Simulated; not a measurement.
# The cost of calculations on InSi2H6

InSi2H6 has 9 atoms, and is taken here with a charge of +1 and with spin multiplicity 1. A run at the r²SCAN-D4/def2-SVP level (92 basis functions) needed 0.90 s, on 2 threads of an Intel Xeon 6975P-C (Granite Rapids).

Neighbour distances: Si–Si 2.36 Å, Si–H 1.46 to 1.50 Å. No bond of normal length joins In and Si2H6, which come within 3.17 Å. Single points, computed with an electronic-structure code. Each run used 2 threads of an Intel Xeon 6975P-C (Granite Rapids).

| Method | Basis | Energy (hartree) | HOMO–LUMO gap (eV) | Wall time | Notes |
| --- | --- | --- | --- | --- | --- |
| r²SCAN-D4 | def2-SVP (92 functions) | −772.30706 | 4.43 | 0.90 s | no search from other starts; core potential |
| HF | STO-3G (51 functions) | −6257.41647 | – | 0.28 s |  |

No ratio is drawn from the two times, since the runs differ in settings.

The r²SCAN-D4/def2-SVP run was launched with `dft run input.yaml --threads 2 --pin off --max-ram 4350MiB --events-out events.jsonl --progress --plain --runs-dir runs`.

Times are wall-clock times, each measured once on a host shared with other jobs, which makes it rough. The times of the program are those of a development build of December 2026. Unless noted, its times include a search for a lower state from other starts. Results belong to these settings; their convergence is not shown here.
